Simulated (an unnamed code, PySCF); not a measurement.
CH9PSi2 at 13 levels of theory: results, times and hardware

CH9PSi2 (SMILES [SiH3]C[SiH2]P) has 13 atoms, and is taken here as neutral and with spin multiplicity 1. A run at the CCSD(T)/def2-TZVPP level (283 basis functions) needed 2.7 min in the unnamed code, on 4 threads of an Arm Neoverse V2.

Neighbour distances include: Si–P 2.26 Å, Si–C 1.87 Å, P–H 1.42 Å, Si–H 1.49 Å. Single points, computed with the unnamed code. Each one ran with 4 threads of an Arm Neoverse V2.

Method        Basis                       Energy (hartree)  Correlation energy (hartree)  HOMO–LUMO gap (eV)  Dipole (D)  Wall time  Notes
BLYP-D4       def2-TZVPP (283 functions)  −963.88109        –                             5.73                –           2.4 s
revPBE-D4     def2-TZVPP (283 functions)  −963.73885        –                             5.79                –           2.4 s
B97M-V        def2-TZVPP (283 functions)  −963.67780        –                             6.28                –           11 s
r²SCAN-D4     def2-TZVPP (283 functions)  −963.80340        –                             6.29                1.35        6.0 s      also forces
CAM-B3LYP-D4  def2-TZVPP (283 functions)  −963.90846        –                             9.82                –           5.5 s
HSE06-D4      def2-TZVPP (283 functions)  −963.46461        –                             6.88                –           5.5 s
PBE0-D4       def2-TZVPP (283 functions)  −963.48893        –                             7.64                –           4.7 s
B2PLYP        def2-TZVPP (283 functions)  −963.49403        –                             –                   –           8.0 s      16 frozen orbitals
MP2           def2-QZVPP (537 functions)  −962.43472        −0.63509                      –                   –           34 s       16 frozen orbitals
RPA@PBE       def2-TZVPP (283 functions)  −962.82801        −1.11728                      –                   –           6.0 s      16 frozen orbitals
CCSD(T)       def2-TZVPP (283 functions)  −962.46205        −0.69230                      –                   –           2.7 min    16 frozen orbitals

On like hardware and at like settings, B2PLYP/def2-TZVPP took about 3.4 times as long as BLYP-D4/def2-TZVPP, RPA@PBE/def2-TZVPP about 2.5 times and CCSD(T)/def2-TZVPP about 67 times. No ratio to BLYP-D4/def2-TZVPP is drawn for r²SCAN-D4/def2-TZVPP or MP2/def2-QZVPP, since the runs differ in settings.

Another geometry was used too. Neighbour distances include: Si–P 2.27 Å, Si–C 1.88 Å, P–H 1.43 Å, Si–H 1.50 Å. NMR calculations, run with PySCF 2.14.0 (with in-house routines). Settings: pcSseg-2 (291 functions); density fitting. Each one ran with 1 thread of an Arm Neoverse V1.

Method  Mean C shielding (ppm)  Mean H shielding (ppm)  HOMO–LUMO gap (eV)
PBE     188.7                   28.35                   5.51
PBE0    194.8                   28.51                   7.38

The CCSD(T)/def2-TZVPP run was launched with:
    dft run in.yaml --threads 4 --pin off --events-out ev --progress --plain --max-ram 10444MiB

Each time is the wall time of a single run on a shared host, where other jobs can slow it. The times of the unnamed code are those of a development build of December 2026. Unless noted, its times include a search for a lower state from other starts. Results belong to these settings; their convergence is not shown here.
